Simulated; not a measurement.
# Timings for NaSiHO: HF and r²SCAN

NaSiHO has 4 atoms, and is taken here as neutral and with spin multiplicity 1. A run at the r²SCAN-D4/def2-SVP level (52 basis functions) needed 1.6 s, on 1 thread of an Arm Neoverse V1. Every run below took under ten seconds.

Neighbour distances: Na–Si 2.70 Å, Si–O 1.71 Å, Na–O 2.74 Å, O–H 0.96 Å. Single points, run with an electronic-structure code. Hardware for each run: 1 thread of an Arm Neoverse V1.

| Method | Basis | Energy (hartree) | Wall time | Notes |
| --- | --- | --- | --- | --- |
| r²SCAN-D4 | def2-SVP (52 functions) | −527.26763 | 1.6 s | no search from other starts |
| HF | STO-3G (24 functions) | −519.72261 | 0.18 s |  |

No ratio is drawn from the two times, since the runs differ in settings.

The r²SCAN-D4/def2-SVP run was launched with `dft run input.yaml --threads 1 --pin off --max-ram 2610MiB --events-out events.jsonl --progress --plain --runs-dir runs`.

Each time is the wall time of a single run on a shared host, where other jobs can slow it. The times of the program are those of a development build of December 2026. Unless noted, its times include a search for a lower state from other starts. Results belong to these settings; their convergence is not shown here.
